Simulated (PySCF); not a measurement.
# Timings for C7H4FOP: X3LYP and PBE0

C7H4FOP (SMILES O=C=Pc1cccc(F)c1) has 14 atoms, and is taken here as neutral and with spin multiplicity 1. A TDDFT calculation at the PBE0/def2-SVPD level (242 basis functions) needed 51 s in PySCF, on 1 thread of an Arm Neoverse V2.

Neighbour distances include: C–P 1.65 to 1.83 Å, C–F 1.35 Å, C–O 1.16 Å, C–C 1.38 to 1.39 Å. TDDFT calculations with polarisability, computed with PySCF 2.14.0 (with in-house routines). Settings: density fitting. Hardware for each run: 1 thread of an Arm Neoverse V2.

| Method | Basis | Lowest singlet excitation (eV) | HOMO–LUMO gap (eV) | Wall time | Notes |
| --- | --- | --- | --- | --- | --- |
| PBE0 | def2-SVPD (242 functions) | 2.53 | 4.24 | 51 s | 6 singlets and 2 triplets |
| X3LYP | pcSseg-1 (197 functions) | 2.51 | 3.99 | 28 s | 1 singlet and 5 triplets |

No cost ratio is given, since the runs differ in settings.

Each time is the wall time of a single run on a host shared with other jobs, which makes it rough. Results belong to these settings; their convergence is not shown here.
